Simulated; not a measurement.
# CH3BSSi at 6 levels of theory: results, times and hardware

CH3BSSi (SMILES B=C=[SiH]S) has 7 atoms, and is taken here as neutral and with spin multiplicity 1. A run at the CCSD(T)/def2-TZVPP level (188 basis functions) needed 44 s, on 2 threads of an Arm Neoverse V1. Every run below took under a minute.

Neighbour distances include: Si–S 2.10 Å, Si–C 1.67 Å, B–C 1.35 Å, S–H 1.35 Å. Single points, computed with an electronic-structure code. Settings: def2-TZVPP (188 functions). Each run used 2 threads of an Arm Neoverse V1.

| Method | Energy (hartree) | Correlation energy (hartree) | HOMO–LUMO gap (eV) | Wall time | Notes |
| --- | --- | --- | --- | --- | --- |
| PBE-D4 | −752.01622 | – | – | 2.1 s |  |
| r²SCAN-D4 | −752.33093 | – | – | 4.2 s |  |
| B3LYP-D4 | −752.48061 | – | – | 2.7 s |  |
| PBE0-D4 | −752.07948 | – | 4.42 | 3.0 s |  |
| ωB97M-V | −752.35065 | – | – | 10 s |  |
| CCSD(T) | −751.34286 | −0.60228 | – | 44 s | 12 frozen orbitals |

At the same numerical settings on the same kind of machine, r²SCAN-D4 took about 2.0 times as long as PBE-D4, ωB97M-V about 4.7 times and CCSD(T) about 21 times.

The CCSD(T) run was launched with `dft run in.yaml --threads 2 --pin off --events-out ev --progress --plain --max-ram 4352MiB`.

Times are wall-clock times, each measured once on a host shared with other jobs, which makes it rough. The program was a development build of December 2026, and later builds may differ in speed. Unless noted, its times include a search for a lower state from other starts. The results hold for the settings shown, and need not be converged.
